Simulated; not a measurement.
# C5H6FPSi at 3 levels of theory: results, times and hardware

C5H6FPSi (SMILES Fc1cccpc1[SiH3]) has 14 atoms, and is taken here as neutral and with spin multiplicity 1. A run at the CCSD(T)/def2-SVP level (150 basis functions) needed 90 s, on 2 threads of an Intel Xeon at 2.5 GHz (Skylake/Cascade Lake). Every run below took under five minutes.

Neighbour distances include: C–P 1.74 to 1.75 Å, Si–C 1.89 Å, C–F 1.35 Å, C–C 1.39 to 1.40 Å. Single points, run with an electronic-structure code. Hardware for each run: 2 threads of an Intel Xeon at 2.5 GHz (Skylake/Cascade Lake).

| Method | Basis | Energy (hartree) | Correlation energy (hartree) | Wall time | Notes |
| --- | --- | --- | --- | --- | --- |
| MP2 | def2-TZVPP (354 functions) | −923.35759 | −1.30199 | 64 s | 16 frozen orbitals |
| CCSD(T) | def2-SVP (150 functions) | −922.64453 | −1.14404 | 90 s | 16 frozen orbitals |

No cost ratio is given, since the runs differ in settings.

Another geometry was used too. Neighbour distances include: C–P 1.73 to 1.74 Å, Si–C 1.90 Å, C–F 1.36 Å, C–C 1.38 Å. Single point, run with an electronic-structure code. Settings: def2-SVP (150 functions); no search from other starts. r²SCAN-D4 took 7.2 s on 2 threads of an Intel Xeon at 2.5 GHz (Skylake/Cascade Lake). Result: energy −924.19451 hartree, HOMO–LUMO gap 4.14 eV.

The CCSD(T)/def2-SVP run was launched with `dft run input.yaml --threads 2 --pin off --max-ram 5220MiB --events-out events.jsonl --progress --plain --runs-dir runs`.

Each time is the wall time of a single run on a shared host, where other jobs can slow it. The program was a development build of December 2026, and later builds may differ in speed. Unless noted, its times include a search for a lower state from other starts. The results hold for the settings shown, and need not be converged.
